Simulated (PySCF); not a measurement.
# The cost of calculations on C5H11AsO

C5H11AsO (SMILES OC1CCC[AsH]C1) has 18 atoms, and is taken here as neutral and with spin multiplicity 1. An NMR calculation at the PBE0/pcSseg-1 level (198 basis functions) finished in 36 s in PySCF, on 1 thread of an Intel Xeon Platinum 8375C (Ice Lake). Every run below took under five minutes.

Neighbour distances include: C–As 1.98 to 1.99 Å, C–O 1.42 Å, C–C 1.52 to 1.54 Å, As–H 1.52 Å. NMR calculations with field gradients, computed with PySCF 2.14.0 (with in-house routines). Settings: density fitting. Hardware for each run: 1 thread of an Intel Xeon Platinum 8375C (Ice Lake).

| Method | Basis | Mean C shielding (ppm) | Mean H shielding (ppm) | HOMO–LUMO gap (eV) | Wall time |
| --- | --- | --- | --- | --- | --- |
| HCTH407 | 6-311G** (218 functions) | 146.7 | 29.75 | 5.22 | 60 s |
| PBE0 | pcSseg-1 (198 functions) | 149.3 | 29.61 | 7.28 | 36 s |

No ratio is drawn from the two times, since the runs differ in settings.

Times are wall-clock times, each measured once on a host shared with other jobs, which makes it rough. Results belong to these settings; their convergence is not shown here.
